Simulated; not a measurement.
# The cost of calculations on CoC63

The system is a supercell of composition CoC63 with a charge of −1 per cell. A run at the HSE06 level (64 atoms, 1×1×1 shifted k mesh) needed 2.2 min, on 7 threads of an Arm Neoverse V2. Every run below took under five minutes.

Cell: 64 atoms, edges of 7.108 Å, angles of 90°, 5.61 Å³ per atom. Single point with forces, populations and analysis of states, run with an electronic-structure code. Settings: plane waves to 420 eV with PAW; a 1×1×1 shifted k mesh; spin-polarised; symmetry off. HSE06 took 2.2 min on 7 threads of an Arm Neoverse V2. Result: largest force 0.292 eV/Å.

At one k point in this cell, the results of HSE06 may be off.

Starting cell: 64 atoms, edges of 7.108 Å, angles of 90°, 5.61 Å³ per atom. Its atoms' positions may differ from those above. Relaxation of the atoms, run with an electronic-structure code. Further output: populations. Settings: plane waves to 420 eV with PAW; a 1×1×1 shifted k mesh; spin-polarised; symmetry off. PBEsol took 48 s on 7 threads of an Arm Neoverse V2. Result: gap 0.32 eV, net moment 2.00 μB.

The HSE06 run was launched with `dft run in.yaml --threads 7 --pin off --max-ram 13300MiB --runs-dir r --events-out ev --progress --plain`.

Each time is the wall time of a single run on a shared host, where other jobs can slow it. The program was a development build of December 2026, and later builds may differ in speed. With spin, its times can include a search for a lower state. Gaps lie between the cell's highest filled and lowest empty level on the k mesh. The 1×1×1 mesh is coarse, and a denser one would cost more. The results hold for the settings shown, and need not be converged.
